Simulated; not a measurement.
# CH7AlN at 4 levels of theory: results, times and hardware

CH7AlN (SMILES [CH3][AlH2-][NH2]) has 10 atoms, and is taken here with a charge of −1 and with spin multiplicity 1. A run at the CCSD(T)/def2-SVPD level (120 basis functions) took 6.0 s, on 2 threads of an Intel Xeon Platinum 8375C (Ice Lake). Every run below took under ten seconds.

Neighbour distances include: Al–N 1.89 Å, Al–C 2.02 Å, Al–H 1.65 to 1.66 Å, N–H 1.02 Å. Single points, computed with an electronic-structure code. Each run used 2 threads of an Intel Xeon Platinum 8375C (Ice Lake).
- PBE0 (def2-TZVPD, 180 functions; also forces): 3.6 s; energy −339.37181 hartree, HOMO–LUMO gap 5.25 eV
- MP2 (def2-TZVPPD, 241 functions; 7 frozen orbitals): 4.8 s; energy −338.92146 hartree, correlation energy −0.52344 hartree
- CCSD(T) (def2-SVPD, 120 functions; 7 frozen orbitals): 6.0 s; energy −338.71238 hartree, correlation energy −0.50470 hartree

No ratio to PBE0/def2-TZVPD is drawn for MP2/def2-TZVPPD or CCSD(T)/def2-SVPD, since the runs differ in settings.

Another geometry was used too. Neighbour distances include: Al–N 1.83 Å, Al–C 2.05 Å, Al–H 1.62 Å, N–H 1.01 Å. Single point, computed with an electronic-structure code. Settings: def2-SVPD (120 functions); no search from other starts. r²SCAN-D4 took 1.5 s on 2 threads of an Intel Xeon Platinum 8375C (Ice Lake). Result: energy −339.33013 hartree, HOMO–LUMO gap 4.45 eV.

The CCSD(T)/def2-SVPD run was launched with `dft run input.yaml --threads 2 --pin off --max-ram 4350MiB --events-out events.jsonl --progress --plain --runs-dir runs`.

Times are wall-clock times, each measured once on a shared host, where other jobs can slow it. The program was a development build of December 2026, and later builds may differ in speed. Unless noted, its times include a search for a lower state from other starts. Results belong to these settings; their convergence is not shown here.
